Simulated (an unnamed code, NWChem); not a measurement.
How long does CCSD(T) take for C2HNa?

C2HNa (SMILES C#[C][Na]) has 4 atoms, and is taken here as neutral and with spin multiplicity 1. A run at the CCSD(T)/def2-TZVP level (100 basis functions) needed 21 s in the unnamed code, on 1 thread of an Arm Neoverse V2.

Neighbour distances: Na–C 2.21 Å, C–C 1.22 Å, C–H 1.07 Å. Single points, computed with the unnamed code. Settings: def2-TZVP (100 functions). Each one ran with 1 thread of an Arm Neoverse V2.

Method   Energy (hartree)  Correlation energy (hartree)  HOMO–LUMO gap (eV)  Wall time  Notes
BLYP     −239.03169        –                             2.58                4.2 s
PBE      −238.83286        –                             2.82                4.2 s
r²SCAN   −238.97332        –                             3.68                7.5 s
HF       −238.12405        –                             8.03                1.9 s
B3LYP    −239.07109        –                             3.92                4.5 s
BHLYP    −238.99614        –                             5.65                3.9 s
PBE0     −238.85000        –                             4.45                3.9 s
MP2      −238.59819        −0.47415                      –                   2.2 s      3 frozen orbitals
CCSD(T)  −238.63222        −0.50818                      –                   21 s       3 frozen orbitals

At the same numerical settings on the same kind of machine, r²SCAN took about 1.8 times as long as PBE, PBE0 about as long and MP2 about 0.52 times. A ratio under one can come from fewer iterations or a quieter host. No ratio to PBE is drawn for B3LYP, BHLYP or CCSD(T), because of different settings or possibly different loads on the hosts. MP2 gives 93 % of the correlation energy of CCSD(T).

The geometry is the same as above. Single points with forces, computed with NWChem 7.3.0. Each run used 1 thread of an Intel Xeon Platinum 8559C (Emerald Rapids).

Method  Basis                    Energy (hartree)  Correlation energy (hartree)  HOMO–LUMO gap (eV)  Dipole (D)  Notes
PBE     def2-SVP (48 functions)  −238.68273        –                             2.70                7.08
HF      def2-SVP (48 functions)  −237.97488        –                             8.11                7.97
PBE0    def2-SVP (48 functions)  −238.70194        –                             4.36                7.47
MP2     6-31+G* (60 functions)   −238.34756        −0.26054                      –                   –           3 frozen orbitals

The CCSD(T)/def2-TZVP run was launched with:
    dft run input.yaml --threads 1 --pin off --max-ram 2610MiB --events-out events.jsonl --progress --plain --runs-dir runs

Each time is the wall time of a single run on a host shared with other jobs, which makes it rough. The times of the unnamed code are those of a development build of December 2026. Unless noted, its times include a search for a lower state from other starts. Results belong to these settings; their convergence is not shown here.
